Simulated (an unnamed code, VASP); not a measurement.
SiCl3: results and run times by method

The system is a crystal of composition SiCl3. A run at the PBE0 level (8 atoms, 2×2×2 k mesh) took 4.7 min in VASP, with 1 MPI rank on an Intel Xeon.

Cell: 8 atoms, space group R-3, edges of 6.530, 6.530 and 7.925 Å, angles of 114.3°, 114.3° and 60°, 32.17 Å³ per atom. Single point with forces, stress and fields on a grid, run with VASP 6.6.1. Settings: plane waves to 520 eV with PAW (Cl, Si); a 4×4×4 k mesh; no spin polarisation. PBE took 75 s with 1 MPI rank on an Intel Xeon Platinum 8559C (Emerald Rapids). Result: no gap, pressure −0.2 GPa, largest force 0.048 eV/Å.

Another cell: 8 atoms, space group R-3, edges of 6.210, 6.210 and 6.805 Å, angles of 117.1°, 117.1° and 60°, 24.15 Å³ per atom. Single point with forces and stress, computed with VASP 6.6.1. Settings: plane waves to 400 eV with PAW (Cl, Si); a 2×2×2 k mesh; no spin polarisation. PBE0 took 4.7 min with 1 MPI rank on an Intel Xeon. Result: gap 0.92 eV, pressure −6.8 GPa, largest force 1.630 eV/Å.

The forces show that the atoms are well away from equilibrium. The time of PBE0 includes a first step with PBE, which took 15 s.

Another cell: 8 atoms, space group R-3, edges of 6.224, 6.224 and 7.384 Å, angles of 65.1°, 114.9° and 120°, 27.05 Å³ per atom. Single point with forces and stress, computed with the unnamed code. Settings: plane waves to 500 eV with PAW; a 4×4×4 k mesh; no spin polarisation; r²SCAN. Result: gap 5.19 eV, pressure −0.6 GPa, largest force 6.502 eV/Å.

The forces show that the atoms are well away from equilibrium.

Each step of the PBE0 run was launched with:
    mpirun -np 1 vasp_std > vasp.out

Each time is the wall time of a single run on a host shared with other jobs, which makes it rough. The unnamed code was a development build of December 2026. Gaps are read on the k mesh, which can miss the band edges. Results belong to these settings; their convergence is not shown here.
